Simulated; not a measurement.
Timings for LiLu2Os: PBE and r²SCAN

The system is a crystal of composition LiLu2Os. A relaxation of cell and atoms at the r²SCAN level (4 atoms, 12×12×12 k mesh) finished in 2.8 min, on 1 thread of an Arm Neoverse V1.

Starting cell: 4 atoms, space group Fm-3m, edges of 4.766 Å, angles of 60°, 19.13 Å³ per atom. Relaxations of cell and atoms, computed with an electronic-structure code. Settings: a 12×12×12 k mesh; no spin polarisation.

Method  Basis        Relaxed volume (Å³/atom)  Gap (eV)  Wall time  Hardware
PBE     PAW, 420 eV  19.53                     none      83 s       1 thread, Intel Xeon Platinum 8259CL (Cascade Lake)
r²SCAN  PAW, 500 eV  19.20                     none      2.8 min    1 thread, Arm Neoverse V1

No cost ratio is given, since the runs differ in hardware and settings.

The r²SCAN run was launched with:
    dft run input.yaml --threads 1 --pin off --max-ram 2560MiB --backend cpu --events-out ev --progress --plain --runs-dir out

Each time is the wall time of a single run on a host shared with other jobs, which makes it rough. The program was a development build of December 2026, and later builds may differ in speed. The results hold for the settings shown, and need not be converged.
